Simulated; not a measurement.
# What HF and r²SCAN cost for GaSiH3Cl

GaSiH3Cl has 6 atoms, and is taken here with a charge of −1 and with spin multiplicity 1. A run at the r²SCAN-D4/def2-SVPD level (113 basis functions) took 1.1 s, on 2 threads of an Intel Xeon 6975P-C (Granite Rapids).

Neighbour distances: Ga–Cl 2.75 Å, Ga–Si 2.60 Å, Si–Cl 2.08 Å, Si–H 1.49 Å. No bond of normal length joins GaSiHCl, H and H, which come within 2.19 Å. Single points, computed with an electronic-structure code. Each one ran with 2 threads of an Intel Xeon 6975P-C (Granite Rapids).

| Method | Basis | Energy (hartree) | HOMO–LUMO gap (eV) | Wall time | Notes |
| --- | --- | --- | --- | --- | --- |
| r²SCAN-D4 | def2-SVPD (113 functions) | −2675.77762 | 2.06 | 1.1 s | no search from other starts |
| HF | STO-3G (39 functions) | −2642.43936 | – | 0.52 s |  |

No ratio is drawn from the two times, since the runs differ in settings. The highest filled level lies above zero in at least one run, where the extra charge is then held only by the finite basis.

The r²SCAN-D4/def2-SVPD run was launched with `dft run input.yaml --threads 2 --pin off --max-ram 4350MiB --events-out events.jsonl --progress --plain --runs-dir runs`.

Times are wall-clock times, each measured once on a host shared with other jobs, which makes it rough. The times of the program are those of a development build of December 2026. Unless noted, its times include a search for a lower state from other starts. Results belong to these settings; their convergence is not shown here.
